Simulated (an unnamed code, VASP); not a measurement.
Bi2N4Te: results and run times by method

The system is a crystal of composition Bi2N4Te. A relaxation of cell and atoms at the r²SCAN+rVV10 level (7 atoms, 4×4×8 k mesh) finished in 34 s in the unnamed code, on 4 threads of an Arm Neoverse V2.

Starting cell: 7 atoms, space group P4/mmm, edges of 5.914, 5.914 and 3.233 Å, angles of 90°, 16.16 Å³ per atom. Relaxation of cell and atoms, run with the unnamed code. Settings: plane waves to 500 eV with PAW; a 4×4×8 k mesh; no spin polarisation. r²SCAN+rVV10 took 34 s on 4 threads of an Arm Neoverse V2. Result: relaxed volume 16.22 Å³/atom, no gap.

The cell is the same as at the start above. Single point with forces, stress and fields on a grid, computed with VASP 6.6.1. Settings: plane waves to 600 eV with PAW (Bi_d, N, Te); a 4×4×6 k mesh; no spin polarisation; PBEsol. Result: no gap, pressure 0.2 GPa, largest force 0.072 eV/Å.

The r²SCAN+rVV10 run was launched with:
    dft run input.yaml --threads 4 --pin off --max-ram 4608MiB --backend cpu --events-out ev --progress --plain --runs-dir out

Times are wall-clock times, each measured once on a host shared with other jobs, which makes it rough. The unnamed code was a development build of December 2026, and later builds may differ in speed. The results hold for the settings shown, and need not be converged.
